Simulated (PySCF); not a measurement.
# How long does PBE0 take for C5H5?

C5H5 (SMILES [C-]1=CC=CC1) has 10 atoms, and is taken here with a charge of −1 and with spin multiplicity 1. A run at the PBE0-D3(BJ)/def2-TZVPD level (230 basis functions) took 8.7 s in PySCF, on 1 thread of an Arm Neoverse V1. Every run below took under a minute.

Neighbour distances: C–C 1.36 to 1.53 Å, C–H 1.10 to 1.11 Å. Single points, computed with PySCF 2.14.0 (with in-house routines). Settings: density fitting. Hardware for each run: 1 thread of an Arm Neoverse V1.
- PBE0-D3(BJ) (def2-TZVPD, 230 functions): 8.7 s; energy −193.28502 hartree, HOMO–LUMO gap 3.78 eV
- TPSSh-D3(BJ) (ma-def2-TZVP, 205 functions): 18 s; energy −193.54271 hartree, HOMO–LUMO gap 2.38 eV
- ωB97X-D3(BJ) (ma-def2-TZVP, 205 functions): 8.4 s; energy −193.61317 hartree, HOMO–LUMO gap 6.52 eV

No ratio to PBE0-D3(BJ)/def2-TZVPD is drawn for TPSSh-D3(BJ)/ma-def2-TZVP or ωB97X-D3(BJ)/ma-def2-TZVP, since the runs differ in settings. The highest filled level lies above zero in at least one run, where the extra charge is then held only by the finite basis.

Times are wall-clock times, each measured once on a host shared with other jobs, which makes it rough. The results hold for the settings shown, and need not be converged.
